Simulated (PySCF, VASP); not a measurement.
The cost of calculations on CH3ClGe

The system is CH3ClGe in a periodic box. A run at the G₀W₀@PBE0 level (6 atoms, 1×1×1 k mesh) needed 24 s in PySCF, on 2 threads of an Intel Xeon Platinum 8488C (Sapphire Rapids), building on an earlier run.

Cell: 6 atoms, edges of 12.000, 13.000 and 11.000 Å, angles of 90°. Single points, run with PySCF 2.14.0. Settings: Gaussian basis 6-31g* (all-electron); a 1×1×1 k mesh; no spin polarisation; integrals read from an earlier run. Hardware for each run: 2 threads of an Intel Xeon Platinum 8488C (Sapphire Rapids).

Method     Gap (eV)  Correlation energy (eV/atom)  Wall time  Notes
RPA@PBE    –         −3.405                        32 s       15 frozen bands; time includes a second solve with a finite-size correction
G₀W₀@PBE0  7.96      –                             24 s       15 frozen bands

No ratio is drawn from the two times, because of a start from an earlier run. The 7.96 eV of G₀W₀@PBE0 is a quasiparticle gap; its starting point has 4.18 eV.

The cell is the same as above. Single point with forces and stress, computed with VASP 6.6.1. Settings: plane waves to 520 eV with PAW (C, Cl, Ge_d, H); a 1×1×1 k mesh; no spin polarisation. RPBE-D3(BJ) result: gap 2.42 eV, largest force 0.299 eV/Å.

The G₀W₀@PBE0 run was launched with:
    OMP_NUM_THREADS=2 python -u run.py > log

Times are wall-clock times, each measured once on a shared host, where other jobs can slow it. Gaps lie between the cell's highest filled and lowest empty level on the k mesh. Results belong to these settings; their convergence is not shown here.
